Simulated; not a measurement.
# C3H6F2O2S: results and run times by method

C3H6F2O2S (SMILES CS(=O)(=O)CC(F)F) has 14 atoms, and is taken here as neutral and with spin multiplicity 1. A run at the CCSD(T)/def2-SVP level (146 basis functions) needed 35 s, on 4 threads of an Arm Neoverse V2.

Neighbour distances include: S–O 1.47 Å, C–S 1.80 to 1.82 Å, C–F 1.36 to 1.37 Å, C–C 1.51 Å. Single points, run with an electronic-structure code. Hardware for each run: 4 threads of an Arm Neoverse V2.

| Method | Basis | Energy (hartree) | Correlation energy (hartree) | HOMO–LUMO gap (eV) | Dipole (D) | Wall time | Notes |
| --- | --- | --- | --- | --- | --- | --- | --- |
| PBE0 | def2-SVPD (227 functions) | −865.13771 | – | 9.00 | 2.72 | 5.7 s | also forces |
| MP2 | def2-TZVPP (343 functions) | −865.08009 | −1.67193 | – | – | 7.8 s | 12 frozen orbitals |
| CCSD(T) | def2-SVP (146 functions) | −864.02464 | −1.38135 | – | – | 35 s | 12 frozen orbitals |

No ratio to PBE0/def2-SVPD is drawn for MP2/def2-TZVPP or CCSD(T)/def2-SVP, since the runs differ in settings.

Another geometry was used too. Neighbour distances include: S–O 1.43 Å, C–S 1.81 to 1.85 Å, C–F 1.35 to 1.36 Å, C–C 1.51 Å. Single point, run with an electronic-structure code. Settings: def2-SVP (146 functions); no search from other starts. r²SCAN-D4 took 1.7 s on 4 threads of an Arm Neoverse V2. Result: energy −865.45356 hartree.

The CCSD(T)/def2-SVP run was launched with `dft run input.yaml --threads 4 --pin off --max-ram 7830MiB --events-out events.jsonl --progress --plain --runs-dir runs`.

Each time is the wall time of a single run on a host shared with other jobs, which makes it rough. The times of the program are those of a development build of December 2026. Unless noted, its times include a search for a lower state from other starts. Results belong to these settings; their convergence is not shown here.
